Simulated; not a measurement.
# What PBEsol and HSE06 cost for Ta23O59F

The system is a supercell of composition Ta23O59F with a charge of −1 per cell. A run at the HSE06 level (83 atoms, 1×1×1 k mesh) needed 62 s, on one NVIDIA H100 GPU and 4 threads of an AMD EPYC 7R13 (Zen 3), building on an earlier run. Every run below took under five minutes.

Cell: 83 atoms, edges of 13.272, 13.272 and 10.709 Å, angles of 90°, 90° and 50.9°, 17.63 Å³ per atom. Single points with forces, run with an electronic-structure code. Settings: a 1×1×1 k mesh; spin-polarised; total moment held. Each run used one NVIDIA H100 GPU and 4 threads of an AMD EPYC 7R13 (Zen 3).

| Method | Basis | Gap (eV) | Largest force (eV/Å) | Net moment (μB) | Wall time | Notes |
| --- | --- | --- | --- | --- | --- | --- |
| PBEsol | PAW (an earlier set), 420 eV | 0.62 | 0.015 | 1.00 | 3.9 s | started from an earlier run |
| r²SCAN | PAW (an earlier set), 500 eV | 1.54 | 0.750 | 1.00 | 7.3 s |  |
| HSE06 | PAW (an earlier set), 420 eV | 2.79 | 1.131 | 1.00 | 62 s | started from an earlier run; also populations, field gradients and analysis of states |

No ratio to PBEsol is drawn for r²SCAN or HSE06, since the runs differ in settings. The gap is 2.17 eV wider with HSE06 than with PBEsol.

Each time is the wall time of a single run on a shared host, where other jobs can slow it. Other jobs may have used the GPU too. The times of the program are those of a development build of December 2026. With spin, its times can include a search for a lower state. Gaps lie between the cell's highest filled and lowest empty level on the k mesh. The results hold for the settings shown, and need not be converged.
